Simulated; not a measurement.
# The cost of calculations on C4H2N2O

C4H2N2O (SMILES N#Cc1ncco1) has 9 atoms, and is taken here as neutral and with spin multiplicity 1. A run at the CCSD(T)/def2-SVP level (108 basis functions) finished in 14 s, on 2 threads of an Intel Xeon at 2.7 GHz.

Neighbour distances: C–O 1.36 to 1.37 Å, C–N 1.17 to 1.38 Å, C–C 1.38 to 1.42 Å, C–H 1.09 to 1.10 Å. Single points, run with an electronic-structure code. Each one ran with 2 threads of an Intel Xeon at 2.7 GHz.

| Method | Basis | Energy (hartree) | Correlation energy (hartree) | Wall time | Notes |
| --- | --- | --- | --- | --- | --- |
| MP2 | def2-TZVPP (245 functions) | −337.70389 | −1.23299 | 11 s | 7 frozen orbitals |
| CCSD(T) | def2-SVP (108 functions) | −337.15169 | −1.07005 | 14 s | 7 frozen orbitals |

No ratio is drawn from the two times, since the runs differ in settings.

Another geometry was used too. Neighbour distances: C–O 1.34 to 1.35 Å, C–N 1.14 to 1.35 Å, C–C 1.37 to 1.41 Å, C–H 1.07 Å. Single point, run with an electronic-structure code. Settings: def2-SVP (108 functions); no search from other starts. r²SCAN-D4 took 1.5 s on 2 threads of an Intel Xeon at 2.7 GHz. Result: energy −337.86931 hartree.

The CCSD(T)/def2-SVP run was launched with `dft run input.yaml --threads 2 --pin off --max-ram 4350MiB --events-out events.jsonl --progress --plain --runs-dir runs`.

Times are wall-clock times, each measured once on a host shared with other jobs, which makes it rough. The program was a development build of December 2026, and later builds may differ in speed. Unless noted, its times include a search for a lower state from other starts. The results hold for the settings shown, and need not be converged.
